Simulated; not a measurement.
# ZnGeH4O at 11 levels of theory: results, times and hardware

ZnGeH4O (SMILES [ZnH][O][GeH3]) has 7 atoms, and is taken here as neutral and with spin multiplicity 1. A run at the CCSD(T)/def2-TZVPP level (199 basis functions) finished in 73 s, on 2 threads of an Intel Xeon Platinum 8488C (Sapphire Rapids). Every run below took under five minutes.

Neighbour distances: Ge–O 1.76 Å, Zn–O 1.76 Å, Ge–H 1.54 to 1.55 Å, Zn–H 1.51 Å. Single points, run with an electronic-structure code. Each one ran with 2 threads of an Intel Xeon Platinum 8488C (Sapphire Rapids).

| Method | Basis | Energy (hartree) | Correlation energy (hartree) | HOMO–LUMO gap (eV) | Dipole (D) | Wall time | Notes |
| --- | --- | --- | --- | --- | --- | --- | --- |
| LDA | def2-TZVPP (199 functions) | −3927.45705 | – | 5.13 | – | 1.1 s |  |
| revPBE-D4 | def2-TZVPP (199 functions) | −3933.78390 | – | 5.24 | – | 1.6 s |  |
| B97M-V | def2-TZVPP (199 functions) | −3933.31859 | – | 5.65 | – | 6.5 s |  |
| r²SCAN-D4 | def2-TZVPP (199 functions) | −3934.02083 | – | 5.85 | 0.85 | 3.8 s | also forces |
| HSE06-D4 | def2-TZVPP (199 functions) | −3933.48014 | – | 6.71 | – | 3.2 s |  |
| PBE0-D4 | def2-TZVPP (199 functions) | −3933.48533 | – | 7.48 | – | 2.8 s |  |
| ωB97X-V | def2-TZVPP (199 functions) | −3933.69605 | – | 11.73 | – | 6.5 s |  |
| B2PLYP | def2-TZVPP (199 functions) | −3933.38233 | – | – | – | 4.9 s | 19 frozen orbitals |
| MP2 | def2-QZVPP (366 functions) | −3931.83990 | −1.33643 | – | – | 17 s | 19 frozen orbitals |
| RPA@PBE | def2-TZVPP (199 functions) | −3931.78237 | −1.45285 | – | – | 4.1 s | 19 frozen orbitals |
| CCSD(T) | def2-TZVPP (199 functions) | −3931.43162 | −1.01687 | – | – | 73 s | 19 frozen orbitals |

On like hardware and at like settings, B2PLYP/def2-TZVPP took about 4.6 times as long as LDA/def2-TZVPP, RPA@PBE/def2-TZVPP about 3.9 times and CCSD(T)/def2-TZVPP about 70 times. No ratio to LDA/def2-TZVPP is drawn for r²SCAN-D4/def2-TZVPP or MP2/def2-QZVPP, since the runs differ in settings.

The CCSD(T)/def2-TZVPP run was launched with `dft run in.yaml --threads 2 --pin off --events-out ev --progress --plain --max-ram 4352MiB`.

Each time is the wall time of a single run on a host shared with other jobs, which makes it rough. The times of the program are those of a development build of December 2026. Unless noted, its times include a search for a lower state from other starts. The results hold for the settings shown, and need not be converged.
